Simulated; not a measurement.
# Timings for Si3H9O2Cl: B3LYP and PBE0

Si3H9O2Cl has 15 atoms, and is taken here as neutral and with spin multiplicity 1. A geometry optimisation at the PBE0-D4/6-31G* level (124 basis functions) needed 23 s, on 4 threads of an AMD EPYC 9R45 (Zen 5). Every run below took under a minute.

Neighbour distances at the start include: Si–Si 2.33 Å, Si–O 1.65 Å, Cl–H 1.33 Å, Si–H 1.48 to 1.49 Å. No bond of normal length joins Si3H8O2 and HCl, which come within 1.86 Å. Geometry optimisation, run with an electronic-structure code. Settings: 6-31G* (124 functions). PBE0-D4 took 23 s on 4 threads of an AMD EPYC 9R45 (Zen 5). Result: energy −1483.89248 hartree, dipole 1.70 D.

Neighbour distances at the start include: Si–Si 2.34 Å, Si–O 1.66 to 1.68 Å, Cl–H 1.34 Å, Si–H 1.48 to 1.49 Å. No bond of normal length joins Si3H8O2 and HCl, which come within 2.20 Å. Geometry optimisation, computed with an electronic-structure code. Settings: 6-31G* (124 functions). B3LYP-D4 took 31 s on 4 threads of an Arm Neoverse V2. Result: energy −1484.67627 hartree, dipole 1.66 D.

The PBE0-D4 run was launched with `dft run input.yaml --threads 4 --pin off --max-ram 5120MiB --backend cpu --events-out ev --progress --plain --runs-dir out`.

Each time is the wall time of a single run on a shared host, where other jobs can slow it. The times of the program are those of a development build of December 2026. Unless noted, its times include a search for a lower state from other starts. Results belong to these settings; their convergence is not shown here.
